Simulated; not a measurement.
# C4H4NO: results and run times by method

C4H4NO (SMILES [CH2]C=C(O)C#N) has 10 atoms, and is taken here as neutral and with spin multiplicity 2. A run at the r²SCAN-D4/def2-SVP level (104 basis functions) finished in 12 s, on 2 threads of an Intel Xeon at 2.5 GHz (Skylake/Cascade Lake). Every run below took under a minute.

Neighbour distances include: C–O 1.36 Å, C–N 1.16 Å, C–C 1.35 to 1.41 Å, O–H 0.97 Å. Single points, run with an electronic-structure code. Settings: unrestricted. Hardware for each run: 2 threads of an Intel Xeon at 2.5 GHz (Skylake/Cascade Lake).

| Method | Basis | Energy (hartree) | Wall time | Notes |
| --- | --- | --- | --- | --- |
| r²SCAN-D4 | def2-SVP (104 functions) | −284.35833 | 12 s | no search from other starts |
| HF | STO-3G (34 functions) | −279.44756 | 2.6 s |  |

No cost ratio is given, since the runs differ in settings. ⟨S²⟩ of the unrestricted determinant reaches 1.29, against 0.75 for a pure spin state. A busy host probably lengthened the run of HF/STO-3G.

The r²SCAN-D4/def2-SVP run was launched with `dft run input.yaml --threads 2 --pin off --max-ram 4350MiB --events-out events.jsonl --progress --plain --runs-dir runs`.

Each time is the wall time of a single run on a shared host, where other jobs can slow it. The times of the program are those of a development build of December 2026. Unless noted, its times include a search for a lower state from other starts. Results belong to these settings; their convergence is not shown here.
